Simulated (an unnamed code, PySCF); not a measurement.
# What CCSD(T) cost for C5H11PS

C5H11PS (SMILES CP(C)(=S)C1CC1) has 18 atoms, and is taken here as neutral and with spin multiplicity 1. A run at the CCSD(T)/def2-SVP level (161 basis functions) took 48 s in the unnamed code, on 4 threads of an Arm Neoverse V1.

Neighbour distances: P–S 1.94 Å, C–P 1.83 to 1.84 Å, C–C 1.49 to 1.50 Å, C–H 1.08 to 1.09 Å. NMR calculations, computed with PySCF 2.14.0 (with in-house routines). Settings: density fitting. Each run used 1 thread of an Arm Neoverse V2.
- LDA (pcSseg-1, 188 functions): mean C shielding 165.0 ppm, mean H shielding 30.12 ppm, HOMO–LUMO gap 5.15 eV
- PBE0 (3-21G, 93 functions; also fields on a grid): mean C shielding 195.7 ppm, mean H shielding 32.30 ppm, HOMO–LUMO gap 7.82 eV

Another geometry was used too. Neighbour distances: P–S 1.97 Å, C–P 1.83 to 1.84 Å, C–C 1.50 to 1.51 Å, C–H 1.09 to 1.10 Å. Single points, computed with the unnamed code. Each one ran with 4 threads of an Arm Neoverse V1.
- MP2 (def2-TZVPP, 393 functions; 15 frozen orbitals): 13 s; energy −935.32055 hartree, correlation energy −1.19494 hartree
- CCSD(T) (def2-SVP, 161 functions; 15 frozen orbitals): 48 s; energy −934.71819 hartree, correlation energy −1.07200 hartree

No ratio is drawn from the two times, since the runs differ in settings.

Neighbour distances: P–S 1.94 Å, C–P 1.83 to 1.84 Å, C–C 1.49 to 1.50 Å, C–H 1.08 to 1.09 Å. Single point, run with the unnamed code. Settings: def2-SVP (161 functions); no search from other starts. r²SCAN-D4 took 2.7 s on 4 threads of an Arm Neoverse V1. Result: energy −936.16673 hartree.

The CCSD(T)/def2-SVP run was launched with `dft run input.yaml --threads 4 --pin off --max-ram 7830MiB --events-out events.jsonl --progress --plain --runs-dir runs`.

Each time is the wall time of a single run on a shared host, where other jobs can slow it. The times of the unnamed code are those of a development build of December 2026. Unless noted, its times include a search for a lower state from other starts. The results hold for the settings shown, and need not be converged.
